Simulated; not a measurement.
# CH6AlLiOSi at 2 levels of theory: results, times and hardware

CH6AlLiOSi has 11 atoms, and is taken here as neutral and with spin multiplicity 1. A run at the r²SCAN-D4/def2-SVP level (103 basis functions) finished in 1.6 s, on 2 threads of an Intel Xeon Platinum 8375C (Ice Lake).

Neighbour distances include: Al–Si 2.44 Å, Al–O 1.63 Å, Si–C 1.93 Å, Li–Al 3.10 Å. Single points, run with an electronic-structure code. Hardware for each run: 2 threads of an Intel Xeon Platinum 8375C (Ice Lake).
- r²SCAN-D4 (def2-SVP, 103 functions; no search from other starts): 1.6 s; energy −656.08123 hartree
- HF (STO-3G, 39 functions): 0.28 s; energy −646.78076 hartree

No ratio is drawn from the two times, since the runs differ in settings.

The r²SCAN-D4/def2-SVP run was launched with `dft run input.yaml --threads 2 --pin off --max-ram 4350MiB --events-out events.jsonl --progress --plain --runs-dir runs`.

Each time is the wall time of a single run on a shared host, where other jobs can slow it. The program was a development build of December 2026, and later builds may differ in speed. Unless noted, its times include a search for a lower state from other starts. Results belong to these settings; their convergence is not shown here.
